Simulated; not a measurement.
# What LDA and MP2 cost for Ti2

Ti2 (SMILES [Ti][Ti]) has 2 atoms, and is taken here as neutral and with spin multiplicity 1. A run at the MP2/def2-TZVPP level (128 basis functions) took 24 s, on 2 threads of an AMD EPYC 7R13 (Zen 3). Every run below took under a minute.

Neighbour distances: Ti–Ti 1.89 Å. Single points, computed with an electronic-structure code. Settings: def2-TZVPP (128 functions). Hardware for each run: 2 threads of an AMD EPYC 7R13 (Zen 3).

| Method | Energy (hartree) | Correlation energy (hartree) | HOMO–LUMO gap (eV) | Wall time | Notes |
| --- | --- | --- | --- | --- | --- |
| LDA | −1694.71030 | – | – | 7.0 s |  |
| revPBE-D4 | −1698.56945 | – | – | 9.5 s |  |
| B97M-V | −1698.29245 | – | 0.01 | 45 s |  |
| r²SCAN-D4 | −1698.66824 | – | 0.10 | 20 s | also forces |
| BHLYP-D4 | −1698.62356 | – | 3.23 | 6.5 s |  |
| HSE06-D4 | −1698.30740 | – | 1.41 | 10 s |  |
| PBE0-D4 | −1698.32181 | – | 2.12 | 5.5 s |  |
| B2PLYP | −1698.47062 | – | – | 10 s | 10 frozen orbitals |
| MP2 | −1697.40831 | −0.88204 | – | 24 s | 10 frozen orbitals |

On like hardware and at like settings, PBE0-D4 took about 0.79 times as long as LDA, B2PLYP about 1.4 times and MP2 about 3.3 times. A ratio under one can come from fewer iterations or a quieter host. No ratio to LDA is drawn for r²SCAN-D4, since the runs differ in settings.

The MP2 run was launched with `dft run in.yaml --threads 2 --pin off --events-out ev --progress --plain --max-ram 32768MiB --backend cpu`.

Each time is the wall time of a single run on a shared host, where other jobs can slow it. The times of the program are those of a development build of December 2026. Unless noted, its times include a search for a lower state from other starts. The results hold for the settings shown, and need not be converged.
